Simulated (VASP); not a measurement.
# How long does r²SCAN take for Ru2ZnTe4?

The system is a crystal of composition Ru2ZnTe4. A run at the r²SCAN level (7 atoms, 7×7×7 k mesh) finished in 20 min in VASP, with 1 MPI rank on an Intel Xeon (Emerald Rapids).

Starting cell: 7 atoms, space group I-4, edges of 5.961, 5.961 and 7.299 Å, angles of 65.9°, 65.9° and 90°, 30.25 Å³ per atom. Relaxations of cell and atoms, run with VASP 6.6.1. Settings: plane waves to 600 eV with PAW (Ru_pv, Te, Zn); no spin polarisation.

| Method | k mesh | Relaxed volume (Å³/atom) | Gap (eV) | Wall time | Hardware |
| --- | --- | --- | --- | --- | --- |
| PBE | 4×4×4 | 28.74 | none | 25 min | 1 MPI rank, AMD EPYC 9R45 (Zen 5) |
| PBEsol | 6×6×6 | 26.59 | none | 90 min | 1 MPI rank, Intel Xeon |

No cost ratio is given, since the runs differ in hardware and settings.

Another cell: 7 atoms, space group I-4, edges of 5.920, 5.920 and 7.340 Å, angles of 66.2°, 66.2° and 90°, 30.18 Å³ per atom. Single point with forces and stress, computed with VASP 6.6.1. Settings: plane waves to 550 eV with PAW (Ru_pv, Te, Zn); a 7×7×7 k mesh; no spin polarisation. r²SCAN took 20 min with 1 MPI rank on an Intel Xeon (Emerald Rapids). Result: no gap, pressure −2.1 GPa, largest force 0.994 eV/Å.

The forces show that the atoms are well away from equilibrium. The time of r²SCAN includes a first step with PBE, which took 5.5 min.

Each step of the r²SCAN run was launched with `mpirun -np 1 vasp_std > vasp.out`.

Each time is the wall time of a single run on a host shared with other jobs, which makes it rough. Results belong to these settings; their convergence is not shown here.
